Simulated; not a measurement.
C3H6Zn: results and run times by method

C3H6Zn has 10 atoms, and is taken here with a charge of −1 and with spin multiplicity 2. A run at the PBE0-D4/def2-TZVPD level (216 basis functions) took 32 s, on 4 threads of an Arm Neoverse V1, building on an earlier run.

Neighbour distances: Zn–C 1.94 Å, C–C 1.35 Å, C–H 1.11 Å. Single points, computed with an electronic-structure code. Settings: def2-TZVPD (216 functions); unrestricted; no search from other starts; started from an earlier run. Hardware for each run: 4 threads of an Arm Neoverse V1.

Method     Energy (hartree)  Wall time
PBE-D4     −1896.88353       16 s
r²SCAN-D4  −1897.21824       42 s
PBE0-D4    −1896.91073       32 s

No ratio to PBE-D4 is drawn for r²SCAN-D4 or PBE0-D4, because of a start from an earlier run. The highest filled level lies above zero in at least one run, where the extra charge is then held only by the finite basis.

The PBE0-D4 run was launched with:
    dft run in.yaml --threads 4 --pin off --events-out ev --progress --plain --max-ram 3916MiB

Times are wall-clock times, each measured once on a shared host, where other jobs can slow it. The times of the program are those of a development build of December 2026. Results belong to these settings; their convergence is not shown here.
